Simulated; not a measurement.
ZnI2: results and run times by method

ZnI2 has 3 atoms, and is taken here with a charge of +1 and with spin multiplicity 2. A run at the CCSD(T)/def2-TZVPP level (164 basis functions) took 6.5 s, on one NVIDIA H100 GPU and 2 threads of an AMD EPYC 7R13 (Zen 3). Every run below took under five minutes.

Neighbour distances: Zn–I 2.43 Å. Single points, computed with an electronic-structure code. Settings: unrestricted; no search from other starts. Each run used 4 threads of an Arm Neoverse V1.

Method     Basis                      Energy (hartree)  Correlation energy (hartree)  Wall time  Notes
BLYP-D4    def2-TZVP (148 functions)  −2374.57676       –                             9.0 s      core potential; started from an earlier run
PBE-D4     def2-TZVP (148 functions)  −2374.30089       –                             8.5 s      core potential; started from an earlier run
r²SCAN-D4  def2-TZVP (148 functions)  −2374.80279       –                             35 s       core potential; started from an earlier run; also forces
HF         STO-3G (72 functions)      −15458.72902      –                             4.7 s
HSE06-D4   def2-TZVP (148 functions)  −2374.35698       –                             14 s       core potential; started from an earlier run
PBE0-D4    def2-TZVP (148 functions)  −2374.36005       –                             19 s       core potential; started from an earlier run
ωB97M-V    def2-TZVP (148 functions)  −2374.43349       –                             1.7 min    core potential; started from an earlier run
MP2        def2-TZVP (148 functions)  −2372.28032       −1.35771                      6.0 s      17 frozen orbitals; core potential; started from an earlier run
RPA@PBE    def2-TZVP (148 functions)  −2372.57600       −1.73274                      9.0 s      17 frozen orbitals; core potential; started from an earlier run
CCSD(T)    def2-SVP (83 functions)    −2371.17187       −0.51441                      7.0 s      17 frozen orbitals; core potential; started from an earlier run

No ratio to PBE-D4/def2-TZVP is drawn for the higher levels, because of different settings or a start from an earlier run. ⟨S²⟩ of the unrestricted determinant reaches 1.21, against 0.75 for a pure spin state.

Another geometry was used too. Neighbour distances: Zn–I 2.42 Å. Single points, computed with an electronic-structure code. Settings: def2-TZVPP (164 functions); unrestricted; core potential.

Method   Energy (hartree)  Correlation energy (hartree)  Wall time  Hardware                                            Notes
PBE-D4   −2374.30074       –                             30 s       2 threads, AMD EPYC 7R13 (Zen 3)
B2PLYP   −2373.96079       –                             1.8 min    2 threads, AMD EPYC 7R13 (Zen 3)                    17 frozen orbitals
CCSD(T)  −2372.29824       −1.37646                      6.5 s      1 × NVIDIA H100 + 2 threads, AMD EPYC 7R13 (Zen 3)  17 frozen orbitals

No ratio to PBE-D4 is drawn for B2PLYP or CCSD(T), because of different hardware or settings or searches for a lower state.

The CCSD(T)/def2-TZVPP run was launched with:
    dft run in.yaml --threads 2 --pin off --events-out ev --progress --plain --max-ram 31744MiB --backend cuda --devices 0, --max-vram 18GiB

Each time is the wall time of a single run on a host shared with other jobs, which makes it rough. Other jobs may have used the GPU too. The program was a development build of December 2026, and later builds may differ in speed. Unless noted, its times include a search for a lower state from other starts. Results belong to these settings; their convergence is not shown here.
